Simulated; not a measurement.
# Timings for C3H6FGa: r²SCANh and PBE0

C3H6FGa (SMILES C=[CH][Ga]([CH3])[F]) has 11 atoms, and is taken here as neutral and with spin multiplicity 3, which need not be its ground state. A run at the PBE0-D3(BJ)-ATM/x2c-TZVPPall level (256 basis functions) needed 2.1 min, on 4 threads of an Arm Neoverse V2. Every run below took under five minutes.

Neighbour distances: Ga–F 1.99 Å, Ga–C 2.17 to 2.18 Å, C–C 1.49 Å, C–H 1.22 Å. The geometry need not be a minimum. Single point, computed with an electronic-structure code. Settings: x2c-TZVPPall (256 functions); unrestricted. PBE0-D3(BJ)-ATM took 2.1 min on 4 threads of an Arm Neoverse V2. Result: energy −2161.18187 hartree.

Another geometry was used too. Neighbour distances: Ga–F 1.73 Å, Ga–C 1.72 to 1.96 Å, C–C 1.30 Å, C–H 0.90 to 1.28 Å. The geometry need not be a minimum. Single point with forces, run with an electronic-structure code. Settings: def2-TZVPD (259 functions); restricted open-shell. r²SCANh-D4 took 39 s on 4 threads of an Arm Neoverse V2. Result: energy −2142.32679 hartree, dipole 2.52 D.

The PBE0-D3(BJ)-ATM/x2c-TZVPPall run was launched with `dft run in.yaml --threads 4 --pin off --events-out ev --progress --plain --max-ram 10444MiB`.

Times are wall-clock times, each measured once on a shared host, where other jobs can slow it. The times of the program are those of a development build of December 2026. Unless noted, its times include a search for a lower state from other starts. The results hold for the settings shown, and need not be converged.
